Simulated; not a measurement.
LaPt4In: results and run times by method

The system is a crystal of composition LaPt4In. A relaxation of cell and atoms at the r²SCAN level (6 atoms, 8×8×8 k mesh) needed 36 s, on 8 threads of an Arm Neoverse V1. Every run below took under a minute.

Starting cell: 6 atoms, space group F-43m, edges of 5.465 Å, angles of 60°, 19.23 Å³ per atom. Relaxations of cell and atoms, run with an electronic-structure code. Settings: an 8×8×8 k mesh; no spin polarisation.

Method  Basis        Relaxed volume (Å³/atom)  Gap (eV)  Wall time  Hardware                                        Notes
PBE     PAW, 420 eV  19.40                     none      7.1 s      8 threads, Intel Xeon 6975P-C (Granite Rapids)  also fields on a grid
PBEsol  PAW, 420 eV  18.57                     none      19 s       8 threads, Arm Neoverse V1
r²SCAN  PAW, 500 eV  19.01                     none      36 s       8 threads, Arm Neoverse V1

No ratio to PBE is drawn for r²SCAN, since the runs differ in hardware and settings.

The r²SCAN run was launched with:
    dft run input.yaml --threads 8 --pin off --max-ram 14336MiB --backend cpu --events-out ev --progress --plain --runs-dir out

Times are wall-clock times, each measured once on a host shared with other jobs, which makes it rough. The times of the program are those of a development build of December 2026. The results hold for the settings shown, and need not be converged.
